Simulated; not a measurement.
# The cost of calculations on B8P8

B8P8 has 16 atoms, and is taken here with a charge of +1 and with spin multiplicity 2. A run at the PBE0-D4/def2-SVP level (256 basis functions) finished in 30 s, on 4 threads of an Arm Neoverse V1, building on an earlier run. Every run below took under a minute.

Neighbour distances: B–P 1.90 to 1.99 Å, B–B 1.97 to 2.05 Å. Single points, run with an electronic-structure code. Settings: def2-SVP (256 functions); unrestricted; no search from other starts; started from an earlier run. Each one ran with 4 threads of an Arm Neoverse V1.
- PBE-D4: 20 s; energy −2926.99832 hartree
- PBE0-D4: 30 s; energy −2927.23000 hartree

No ratio is drawn from the two times, because of a start from an earlier run.

The PBE0-D4 run was launched with `dft run in.yaml --threads 4 --pin off --events-out ev --progress --plain --max-ram 6963MiB`.

Times are wall-clock times, each measured once on a shared host, where other jobs can slow it. The program was a development build of December 2026, and later builds may differ in speed. Results belong to these settings; their convergence is not shown here.
